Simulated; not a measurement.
# Cd4Se3 at 2 levels of theory: results, times and hardware

The system is a crystal of composition Cd4Se3. A run at the r²SCAN level (7 atoms, 12×12×4 k mesh) needed 86 s, on 1 thread of an Intel Xeon 6975P-C (Granite Rapids).

Cell: 7 atoms, space group P3m1, edges of 4.293, 4.293 and 13.099 Å, angles of 90°, 90° and 120°, 29.86 Å³ per atom. Single points with forces and stress, run with an electronic-structure code. Settings: no spin polarisation. Each run used 1 thread of an Intel Xeon 6975P-C (Granite Rapids).
- PBE (plane waves to 420 eV with PAW; 6×6×2 mesh): 7.4 s; no gap, pressure 0.0 GPa, largest force 0.014 eV/Å
- r²SCAN (plane waves to 500 eV with PAW; 12×12×4 mesh): 86 s; no gap, pressure −1.5 GPa, largest force 0.048 eV/Å

No cost ratio is given, since the runs differ in settings.

The r²SCAN run was launched with `dft run input.yaml --threads 1 --pin off --max-ram 2560MiB --backend cpu --events-out ev --progress --plain --runs-dir out`.

Each time is the wall time of a single run on a host shared with other jobs, which makes it rough. The times of the program are those of a development build of December 2026. The results hold for the settings shown, and need not be converged.
